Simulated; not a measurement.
# C6H12F3NO2: results and run times by method

C6H12F3NO2 (SMILES C[N+](C)(C)C.O=C([O-])C(F)(F)F) has 24 atoms, and is taken here as neutral and with spin multiplicity 3, which need not be its ground state. A run at the PBE0-D4/def2-TZVP level (444 basis functions) finished in 8.4 min, on 6 threads of an Arm Neoverse N1. Every run below took under ten minutes.

Neighbour distances include: C–F 1.33 to 1.34 Å, C–O 1.24 to 1.25 Å, C–N 1.48 to 1.49 Å, C–C 1.55 Å. No bond of normal length joins C4H12N and C2F3O2, which come within 1.85 Å. Single points, run with an electronic-structure code. Settings: def2-TZVP (444 functions); unrestricted; no search from other starts. Each one ran with 6 threads of an Arm Neoverse N1.

| Method | Energy (hartree) | Wall time | Notes |
| --- | --- | --- | --- |
| PBE-D4 | −739.89951 | 31 s | started from an earlier run |
| PBE0-D4 | −739.90881 | 8.4 min |  |

No cost ratio is given, since the runs differ in settings.

The PBE0-D4 run was launched with `dft run in.yaml --threads 6 --pin off --events-out ev --progress --plain --max-ram 7833MiB`.

Times are wall-clock times, each measured once on a host shared with other jobs, which makes it rough. The times of the program are those of a development build of December 2026. The results hold for the settings shown, and need not be converged.
